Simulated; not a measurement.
The cost of calculations on C3H3FLiNa

C3H3FLiNa has 9 atoms, and is taken here as neutral and with spin multiplicity 1. A run at the r²SCAN-D4/def2-SVP level (95 basis functions) needed 1.8 s, on 2 threads of an Arm Neoverse V2. Every run below took under ten seconds.

Neighbour distances include: Na–F 1.87 Å, Na–C 2.36 to 2.87 Å, Na–Li 2.65 Å, C–C 1.32 to 1.55 Å. Single points, computed with an electronic-structure code. Each run used 2 threads of an Arm Neoverse V2.

Method     Basis                    Energy (hartree)  Wall time  Notes
r²SCAN-D4  def2-SVP (95 functions)  −385.41218        1.8 s      no search from other starts
HF         STO-3G (37 functions)    −379.17941        0.14 s

No cost ratio is given, since the runs differ in settings.

The r²SCAN-D4/def2-SVP run was launched with:
    dft run input.yaml --threads 2 --pin off --max-ram 4350MiB --events-out events.jsonl --progress --plain --runs-dir runs

Times are wall-clock times, each measured once on a host shared with other jobs, which makes it rough. The program was a development build of December 2026, and later builds may differ in speed. Unless noted, its times include a search for a lower state from other starts. Results belong to these settings; their convergence is not shown here.
